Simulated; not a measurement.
# How long does PBE0 take for K3Na3?

K3Na3 has 6 atoms, and is taken here as neutral and with spin multiplicity 3, which need not be its ground state. A run at the PBE0/def2-TZVP level (195 basis functions) took 52 s, on 4 threads of an Intel Xeon at 2.5 GHz. Every run below took under five minutes.

Neighbour distances: K–K 4.60 Å, K–Na 3.88 to 4.31 Å, Na–Na 3.47 to 3.48 Å. Single points, computed with an electronic-structure code. Settings: def2-TZVP (195 functions); unrestricted; no search from other starts. Each one ran with 4 threads of an Intel Xeon at 2.5 GHz.
- PBE (started from an earlier run): 27 s; energy −2285.65189 hartree
- r²SCAN (started from an earlier run): 72 s; energy −2286.43407 hartree
- PBE0: 52 s; energy −2285.83277 hartree

No ratio to PBE is drawn for r²SCAN or PBE0, because of different settings or a start from an earlier run. ⟨S²⟩ of the unrestricted determinant reaches 2.21, against 2.00 for a pure spin state.

The PBE0 run was launched with `dft run in.yaml --threads 4 --pin off --events-out ev --progress --plain --max-ram 3916MiB`.

Each time is the wall time of a single run on a shared host, where other jobs can slow it. The program was a development build of December 2026, and later builds may differ in speed. The results hold for the settings shown, and need not be converged.
